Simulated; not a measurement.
Timings for KMgN2H3: PBE and r²SCAN

The system is a periodic cell of composition KMgN2H3. A relaxation of the atoms at the r²SCAN level (28 atoms, 3×8×3 k mesh) took 4.0 min, on 2 threads of an Arm Neoverse V2. Every run below took under five minutes.

Starting cell: 28 atoms, space group Pnma, edges of 9.350, 3.663 and 9.890 Å, angles of 90°, 12.10 Å³ per atom. Relaxations of the atoms, run with an electronic-structure code. Further output: populations and field gradients. Settings: a 3×8×3 k mesh; no spin polarisation.

Method  Basis        Gap (eV)  Wall time  Hardware
PBE     PAW, 420 eV  1.84      3.0 min    2 threads, Intel Xeon at 2.5 GHz (Skylake/Cascade Lake)
r²SCAN  PAW, 500 eV  2.31      4.0 min    2 threads, Arm Neoverse V2

No ratio is drawn from the two times, since the runs differ in hardware and settings.

The r²SCAN run was launched with:
    dft run input.yaml --threads 2 --pin off --max-ram 5120MiB --backend cpu --events-out ev --progress --plain --runs-dir out

Each time is the wall time of a single run on a host shared with other jobs, which makes it rough. The times of the program are those of a development build of December 2026. Gaps are read on the k mesh, which can miss the band edges. Results belong to these settings; their convergence is not shown here.
